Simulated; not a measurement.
# Timings for CO3Si: r²SCAN, CCSD(T) and more

CO3Si (SMILES [O-]C12O[Si]1=[O+]2) has 5 atoms, and is taken here as neutral and with spin multiplicity 1. A run at the CCSD(T)/def2-TZVP level (161 basis functions) finished in 49 s, on 1 thread of an Arm Neoverse N1.

Neighbour distances: Si–O 1.76 Å, Si–C 2.25 Å, C–O 1.19 to 1.40 Å. Single points, computed with an electronic-structure code. Each one ran with 1 thread of an Arm Neoverse N1.

| Method | Basis | Energy (hartree) | Correlation energy (hartree) | HOMO–LUMO gap (eV) | Dipole (D) | Wall time | Notes |
| --- | --- | --- | --- | --- | --- | --- | --- |
| PBE0 | def2-TZVPD (200 functions) | −553.04002 | – | 6.09 | 4.00 | 14 s | also forces |
| CCSD(T) | def2-TZVP (161 functions) | −552.53426 | −0.97606 | – | – | 49 s | 9 frozen orbitals |

No cost ratio is given, since the runs differ in settings.

Another geometry was used too. Neighbour distances: Si–O 1.71 Å, Si–C 2.19 Å, C–O 1.18 to 1.35 Å. Single point, computed with an electronic-structure code. Settings: def2-SVP (74 functions); no search from other starts. r²SCAN-D4 took 2.9 s on 1 thread of an Arm Neoverse N1. Result: energy −552.86160 hartree.

The CCSD(T)/def2-TZVP run was launched with `dft run input.yaml --threads 1 --pin off --max-ram 2610MiB --events-out events.jsonl --progress --plain --runs-dir runs`.

Each time is the wall time of a single run on a host shared with other jobs, which makes it rough. The times of the program are those of a development build of December 2026. Unless noted, its times include a search for a lower state from other starts. Results belong to these settings; their convergence is not shown here.
